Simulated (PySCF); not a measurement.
# What PBE and B3LYP cost for C14H15N3O2

C14H15N3O2 (SMILES COc1cc(N)ccc1NC(=O)c1ccc(N)cc1) has 34 atoms, and is taken here as neutral and with spin multiplicity 1. An NMR calculation at the B3LYP/pcSseg-1 level (398 basis functions) finished in 5.4 min in PySCF, on 1 thread of an AMD EPYC 9R14 (Zen 4). Every run below took under ten minutes.

Neighbour distances include: C–O 1.22 to 1.40 Å, C–N 1.36 to 1.40 Å, C–C 1.38 to 1.49 Å, N–H 1.01 Å. NMR calculations, computed with PySCF 2.14.0 (with in-house routines). Settings: pcSseg-1 (398 functions); density fitting. Each run used 1 thread of an AMD EPYC 9R14 (Zen 4).

| Method | Mean C shielding (ppm) | Mean H shielding (ppm) | HOMO–LUMO gap (eV) | Wall time |
| --- | --- | --- | --- | --- |
| PBE | 58.8 | 26.08 | 2.94 | 6.5 min |
| B3LYP | 54.6 | 26.25 | 4.34 | 5.4 min |
| PBE0 | 60.5 | 26.06 | 4.69 | 5.4 min |

No ratio to PBE is drawn for B3LYP or PBE0, because of possibly different loads on the hosts. A busy host probably lengthened the runs of PBE, B3LYP and PBE0.

Times are wall-clock times, each measured once on a shared host, where other jobs can slow it. Results belong to these settings; their convergence is not shown here.
